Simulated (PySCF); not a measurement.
# What ωB97X-D and PBE0 cost for C9H9NS

C9H9NS (SMILES CCc1ccc2scnc2c1) has 20 atoms, and is taken here as neutral and with spin multiplicity 1. An NMR calculation at the PBE0/pcSseg-1 level (239 basis functions) needed 37 s in PySCF, on 2 threads of an AMD EPYC 9R45 (Zen 5).

Neighbour distances: C–S 1.74 to 1.75 Å, C–N 1.29 to 1.38 Å, C–C 1.39 to 1.53 Å, C–H 1.09 to 1.10 Å. NMR calculations, run with PySCF 2.14.0 (with in-house routines). Settings: density fitting. Each run used 2 threads of an AMD EPYC 9R45 (Zen 5).
- PBE0 (pcSseg-1, 239 functions; also field gradients and fields on a grid): 37 s; mean C shielding 68.4 ppm, mean H shielding 26.69 ppm, HOMO–LUMO gap 5.69 eV
- ωB97X-D (pcSseg-2, 529 functions): 2.4 min; mean C shielding 62.6 ppm, mean H shielding 26.69 ppm, HOMO–LUMO gap 9.00 eV

No ratio is drawn from the two times, since the runs differ in settings.

Each time is the wall time of a single run on a host shared with other jobs, which makes it rough. The results hold for the settings shown, and need not be converged.
